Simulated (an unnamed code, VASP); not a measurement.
# Rb2ZrO3 at 2 levels of theory: results, times and hardware

The system is a crystal of composition Rb2ZrO3. A relaxation of cell and atoms at the r²SCAN+rVV10 level (12 atoms, 4×4×4 k mesh) took 21 s in the unnamed code, on one NVIDIA H100 GPU and 2 threads of an AMD EPYC 7R13 (Zen 3).

Starting cell: 12 atoms, space group Cc, edges of 7.239, 7.239 and 5.831 Å, angles of 93.3°, 93.3° and 125°, 20.69 Å³ per atom. Relaxation of cell and atoms, computed with the unnamed code. Settings: plane waves to 500 eV with PAW; a 4×4×4 k mesh; no spin polarisation. r²SCAN+rVV10 took 21 s on one NVIDIA H100 GPU and 2 threads of an AMD EPYC 7R13 (Zen 3). Result: relaxed volume 20.37 Å³/atom, gap 3.78 eV.

The cell is the same as at the start above. Single point with forces and stress, computed with VASP 6.6.1. Settings: plane waves to 600 eV with PAW (O, Rb_sv, Zr_sv); a 4×4×4 k mesh; no spin polarisation; PBEsol with 1 MPI rank on an AMD EPYC (Zen 5). Result: gap 3.17 eV, pressure 0.2 GPa, largest force 0.075 eV/Å.

Times are wall-clock times, each measured once on a host shared with other jobs, which makes it rough. Other jobs may have used the GPU too. The times of the unnamed code are those of a development build of December 2026. Gaps are read on the k mesh, which can miss the band edges. Results belong to these settings; their convergence is not shown here.
